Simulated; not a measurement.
# How long does HSE06 take for HgCd3Te4?

The system is a periodic cell of composition HgCd3Te4. A run at the HSE06 level (64 atoms, 1×1×1 shifted k mesh) took 2.4 min, on one NVIDIA H100 GPU and 4 threads of an AMD EPYC 7R13 (Zen 3). Every run below took under five minutes.

Cell: 64 atoms, edges of 12.988 Å, angles of 90°, 34.23 Å³ per atom. Single point with forces, populations and analysis of states, computed with an electronic-structure code. Settings: plane waves to 420 eV with PAW; a 1×1×1 shifted k mesh; no spin polarisation; symmetry off. HSE06 took 2.4 min on one NVIDIA H100 GPU and 4 threads of an AMD EPYC 7R13 (Zen 3). Result: gap 2.23 eV, largest force 0.053 eV/Å.

Starting cell: 64 atoms, space group P1, edges of 12.989 Å, angles of 90°, 34.24 Å³ per atom. Relaxation of the atoms and part of the cell, run with an electronic-structure code. Further output: populations. Settings: plane waves to 420 eV with PAW; a 1×1×1 shifted k mesh; no spin polarisation; symmetry off. PBEsol took 16 s on one NVIDIA H100 GPU and 4 threads of an AMD EPYC 7R13 (Zen 3). Result: relaxed volume 34.23 Å³/atom, gap 1.40 eV.

The HSE06 run was launched with `dft run in.yaml --threads 4 --pin off --max-ram 61750MiB --runs-dir r --events-out ev --progress --plain --backend cuda --devices 0, --max-vram 37GiB`.

Times are wall-clock times, each measured once on a shared host, where other jobs can slow it. Other jobs may have used the GPU too. The program was a development build of December 2026, and later builds may differ in speed. Gaps are read on the k mesh, which can miss the band edges. The results hold for the settings shown, and need not be converged.
